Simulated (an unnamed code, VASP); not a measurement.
# What r²SCAN cost for MgI2

The system is a crystal of composition MgI2. A relaxation of cell and atoms at the r²SCAN+rVV10 level (6 atoms, 6×6×6 k mesh) needed 4.9 min in the unnamed code, on 2 threads of an AMD EPYC (Zen 3).

Starting cell: 6 atoms, space group I4_1/amd, edges of 7.282 Å, angles of 132°, 132° and 70.2°, 34.84 Å³ per atom. Relaxation of cell and atoms, computed with the unnamed code. Further output: fields on a grid. Settings: plane waves to 500 eV with PAW; a 6×6×6 k mesh; no spin polarisation. r²SCAN+rVV10 took 4.9 min on 2 threads of an AMD EPYC (Zen 3). Result: relaxed volume 34.80 Å³/atom, gap 3.14 eV.

The cell is the same as at the start above. Single point with forces and stress, computed with VASP 6.6.1. Settings: plane waves to 600 eV with PAW (I, Mg); a 6×6×6 k mesh; no spin polarisation; PBEsol, with 1 MPI rank on an AMD EPYC (Zen 5). Result: gap 2.59 eV, pressure 0.0 GPa.

The r²SCAN+rVV10 run was launched with `dft run input.yaml --threads 2 --pin off --max-ram 2211MiB --backend cpu --events-out ev --progress --plain --runs-dir out`.

Each time is the wall time of a single run on a shared host, where other jobs can slow it. The unnamed code was a development build of December 2026, and later builds may differ in speed. Gaps are read on the k mesh, which can miss the band edges. Results belong to these settings; their convergence is not shown here.
